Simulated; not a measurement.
# How long does CCSD(T) take for CH7BGeOSi?

CH7BGeOSi (SMILES [BH2-]1[O+]=[CH][GeH2][SiH2]1) has 12 atoms, and is taken here as neutral and with spin multiplicity 1. A run at the CCSD(T)/def2-SVP level (127 basis functions) took 16 s, on 2 threads of an Intel Xeon Platinum 8375C (Ice Lake). Every run below took under a minute.

Neighbour distances include: Ge–Si 2.39 Å, Ge–C 2.03 Å, B–Si 2.05 Å, C–O 1.25 Å. Single points, run with an electronic-structure code. Hardware for each run: 2 threads of an Intel Xeon Platinum 8375C (Ice Lake).
- MP2 (def2-TZVPP, 281 functions; 17 frozen orbitals): 9.3 s; energy −2506.69081 hartree, correlation energy −0.88713 hartree
- CCSD(T) (def2-SVP, 127 functions; 17 frozen orbitals): 16 s; energy −2506.09214 hartree, correlation energy −0.81753 hartree

No ratio is drawn from the two times, since the runs differ in settings.

Another geometry was used too. Neighbour distances include: Ge–Si 2.41 Å, Ge–C 2.00 Å, B–Si 2.00 Å, C–O 1.24 Å. Single point, computed with an electronic-structure code. Settings: def2-SVP (127 functions); no search from other starts. r²SCAN-D4 took 2.2 s on 2 threads of an Intel Xeon Platinum 8375C (Ice Lake). Result: energy −2508.26896 hartree, HOMO–LUMO gap 3.13 eV.

The CCSD(T)/def2-SVP run was launched with `dft run input.yaml --threads 2 --pin off --max-ram 5220MiB --events-out events.jsonl --progress --plain --runs-dir runs`.

Times are wall-clock times, each measured once on a shared host, where other jobs can slow it. The program was a development build of December 2026, and later builds may differ in speed. Unless noted, its times include a search for a lower state from other starts. Results belong to these settings; their convergence is not shown here.
